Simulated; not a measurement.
# The cost of calculations on BaYAgSe3

The system is a crystal of composition BaYAgSe3. A run at the HSE06 level (12 atoms, 4×4×2 k mesh) finished in 7.6 min, on 4 threads of an Intel Xeon Platinum 8488C (Sapphire Rapids). Every run below took under ten minutes.

Cell: 12 atoms, space group Cmcm, edges of 7.422, 7.422 and 10.749 Å, angles of 90°, 90° and 146.5°, 27.22 Å³ per atom. Single points with forces, stress, DOS, Bader charges, populations and fields on a grid, computed with an electronic-structure code. Settings: no spin polarisation. Hardware for each run: 4 threads of an Intel Xeon Platinum 8488C (Sapphire Rapids).

| Method | Basis | k mesh | Gap (eV) | Pressure (GPa) | Largest force (eV/Å) | Wall time | Notes |
| --- | --- | --- | --- | --- | --- | --- | --- |
| r²SCAN | PAW (an earlier set), 500 eV | 8×8×4 | 1.68 | 0.0 | 0.005 | 1.9 min | also bands on a path |
| HSE06 | PAW (an earlier set), 420 eV | 4×4×2 | 2.11 | −0.1 | 0.029 | 7.6 min | also bands on a path |
| PBE0 | PAW (an earlier set), 420 eV | 4×4×2 | 2.79 | −0.1 | 0.035 | 3.8 min |  |

No ratio to r²SCAN is drawn for HSE06 or PBE0, since the runs differ in settings.

Starting cell: 12 atoms, space group Cmcm, edges of 7.328, 7.328 and 10.636 Å, angles of 90°, 90° and 146.4°, 26.36 Å³ per atom. Relaxation of cell and atoms, computed with an electronic-structure code. Settings: plane waves to 500 eV with PAW (an earlier set); a 6×6×2 k mesh; no spin polarisation. r²SCAN took 2.2 min on 4 threads of an Intel Xeon Platinum 8488C (Sapphire Rapids). Result: relaxed volume 27.22 Å³/atom, gap 1.67 eV.

The HSE06 run was launched with `dft run input.yaml --threads 4 --pin off --max-ram 10240MiB --backend cpu --events-out ev --progress --plain --runs-dir out`.

Times are wall-clock times, each measured once on a shared host, where other jobs can slow it. The program was a development build of December 2026, and later builds may differ in speed. Gaps are read on the k mesh, which can miss the band edges. Results belong to these settings; their convergence is not shown here.
